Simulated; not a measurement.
# Si64C63N: results and run times by method

The system is a supercell of composition Si64C63N. A run at the HSE06 level (128 atoms, 1×1×1 shifted k mesh) took 55 s, on one NVIDIA GB200 GPU and 8 threads of an Arm Neoverse V2. Every run below took under a minute.

Cell: 128 atoms, edges of 12.323 Å, angles of 60°, 10.34 Å³ per atom. Single points with forces, populations and analysis of states, computed with an electronic-structure code. Settings: a 1×1×1 shifted k mesh; spin-polarised; symmetry off. Each run used one NVIDIA GB200 GPU and 8 threads of an Arm Neoverse V2.

| Method | Basis | Gap (eV) | Largest force (eV/Å) | Net moment (μB) | Wall time |
| --- | --- | --- | --- | --- | --- |
| r²SCAN | PAW, 500 eV | 0.12 | 0.043 | 1.00 | 8.9 s |
| HSE06 | PAW, 420 eV | 0.31 | 0.024 | 1.00 | 55 s |

No cost ratio is given, since the runs differ in settings. At one k point in this cell, the results of HSE06 may be off.

The HSE06 run was launched with `dft run in.yaml --threads 8 --pin off --max-ram 118750MiB --runs-dir r --events-out ev --progress --plain --backend cuda --devices 0, --max-vram 170GiB`.

Times are wall-clock times, each measured once on a host shared with other jobs, which makes it rough. Other jobs may have used the GPU too. The times of the program are those of a development build of December 2026. With spin, its times can include a search for a lower state. Gaps lie between the cell's highest filled and lowest empty level on the k mesh. Results belong to these settings; their convergence is not shown here.
